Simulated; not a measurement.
# How long does CCSD(T) take for C6H6O2S?

C6H6O2S (SMILES CC(=O)c1sccc1O) has 15 atoms, and is taken here as neutral and with spin multiplicity 1. A run at the CCSD(T)/def2-SVP level (160 basis functions) finished in 53 s, on 4 threads of an Arm Neoverse V2. Every run below took under a minute.

Neighbour distances include: C–S 1.73 to 1.75 Å, C–O 1.24 to 1.32 Å, C–C 1.37 to 1.51 Å, O–H 1.00 Å. Single points, run with an electronic-structure code. Each one ran with 4 threads of an Arm Neoverse V2.
- MP2 (def2-TZVPP, 374 functions; 13 frozen orbitals): 12 s; energy −779.70750 hartree, correlation energy −1.59867 hartree
- CCSD(T) (def2-SVP, 160 functions; 13 frozen orbitals): 53 s; energy −778.91889 hartree, correlation energy −1.38802 hartree

No cost ratio is given, since the runs differ in settings.

Another geometry was used too. Neighbour distances include: C–S 1.71 to 1.74 Å, C–O 1.21 to 1.35 Å, C–C 1.36 to 1.51 Å, O–H 0.97 Å. Single point, computed with an electronic-structure code. Settings: def2-SVP (160 functions); no search from other starts. r²SCAN-D4 took 2.2 s on 4 threads of an Arm Neoverse V2. Result: energy −780.24278 hartree.

The CCSD(T)/def2-SVP run was launched with `dft run input.yaml --threads 4 --pin off --max-ram 7830MiB --events-out events.jsonl --progress --plain --runs-dir runs`.

Times are wall-clock times, each measured once on a host shared with other jobs, which makes it rough. The times of the program are those of a development build of December 2026. Unless noted, its times include a search for a lower state from other starts. The results hold for the settings shown, and need not be converged.
